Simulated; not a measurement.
# How long does HSE06 take for Ga15As16H?

The system is a supercell of composition Ga15As16H. A run at the HSE06 level (32 atoms, 1×1×1 shifted k mesh) took 2.3 min, on 8 threads of an Intel Xeon 6975P-C (Granite Rapids), building on an earlier run. Every run below took under five minutes.

Cell: 32 atoms, edges of 9.812 Å, angles of 109.5°, 22.72 Å³ per atom. Single points with forces, computed with an electronic-structure code. Settings: a 1×1×1 shifted k mesh; spin-polarised; total moment held. Each run used 8 threads of an Intel Xeon 6975P-C (Granite Rapids).

| Method | Basis | Gap (eV) | Largest force (eV/Å) | Net moment (μB) | Wall time | Notes |
| --- | --- | --- | --- | --- | --- | --- |
| PBE | PAW (an earlier set), 550 eV | 0.32 | 0.015 | 2.00 | 10 s |  |
| r²SCAN | PAW (an earlier set), 500 eV | 0.54 | 0.324 | 2.00 | 14 s |  |
| HSE06 | PAW (an earlier set), 420 eV | – | 0.280 | – | 2.3 min | started from an earlier run; also populations, field gradients and analysis of states |

No ratio to PBE is drawn for r²SCAN or HSE06, since the runs differ in settings. At one k point in this cell, the results of HSE06 may be off.

The HSE06 run was launched with `dft run input.yaml --threads 8 --pin off --max-ram 18841MiB --backend cpu --events-out ev --progress --plain --runs-dir out`.

Each time is the wall time of a single run on a host shared with other jobs, which makes it rough. The times of the program are those of a development build of December 2026. With spin, its times can include a search for a lower state. Gaps lie between the cell's highest filled and lowest empty level on the k mesh. The 1×1×1 mesh is coarse, and a denser one would cost more. The results hold for the settings shown, and need not be converged.
